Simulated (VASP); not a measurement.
# What PBE and r²SCAN cost for Ga3AlN2

The system is a crystal of composition Ga3AlN2. A run at the r²SCAN level (6 atoms, 8×10×6 k mesh) finished in 23 min in VASP, with 1 MPI rank on an Intel Xeon.

Cell: 6 atoms, space group Pm, edges of 4.816, 3.214 and 5.839 Å, angles of 90°, 89.9° and 90°, 15.07 Å³ per atom. Single points with forces and stress, run with VASP 6.6.1. Settings: an 8×10×6 k mesh; no spin polarisation. Each run used 1 MPI rank on an Intel Xeon.

| Method | Basis | Gap (eV) | Pressure (GPa) | Largest force (eV/Å) | Wall time |
| --- | --- | --- | --- | --- | --- |
| PBE | PAW (Al, Ga_d, N), 600 eV | none | 0.0 | 0.018 | 6.7 min |
| r²SCAN | PAW (Al, Ga_d, N), 660 eV | none | −3.6 | 0.147 | 23 min |

No cost ratio is given, since the runs differ in settings. The time of r²SCAN includes a first step with PBE, which took 6.6 min.

Each step of the r²SCAN run was launched with `mpirun -np 1 vasp_std > vasp.out`.

Times are wall-clock times, each measured once on a shared host, where other jobs can slow it. The results hold for the settings shown, and need not be converged.
